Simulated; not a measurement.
# CHLiS2: results and run times by method

CHLiS2 has 5 atoms, and is taken here as neutral and with spin multiplicity 1. A run at the CCSD(T)/def2-TZVPP level (148 basis functions) finished in 29 s, on 1 thread of an Arm Neoverse V2.

Neighbour distances include: S–S 1.98 Å, C–S 1.63 Å, Li–S 2.37 to 2.71 Å, Li–C 2.02 Å. Single points, run with an electronic-structure code. Each one ran with 1 thread of an Arm Neoverse V2.

| Method | Basis | Energy (hartree) | Wall time | Notes |
| --- | --- | --- | --- | --- |
| r²SCAN-D4 | def2-SVP (64 functions) | −842.23323 | 1.8 s | no search from other starts |
| HF | STO-3G (29 functions) | −831.63513 | 0.12 s |  |

No cost ratio is given, since the runs differ in settings.

Another geometry was used too. Neighbour distances include: S–S 2.07 Å, C–S 1.64 Å, Li–S 2.35 to 2.67 Å, Li–C 2.04 Å. Single point, computed with an electronic-structure code. Settings: def2-TZVPP (148 functions). CCSD(T) (11 frozen orbitals) took 29 s on 1 thread of an Arm Neoverse V2. Result: energy −841.59494 hartree, correlation energy −0.61004 hartree.

The CCSD(T)/def2-TZVPP run was launched with `dft run input.yaml --threads 1 --pin off --max-ram 2610MiB --events-out events.jsonl --progress --plain --runs-dir runs`.

Each time is the wall time of a single run on a shared host, where other jobs can slow it. The program was a development build of December 2026, and later builds may differ in speed. Unless noted, its times include a search for a lower state from other starts. Results belong to these settings; their convergence is not shown here.
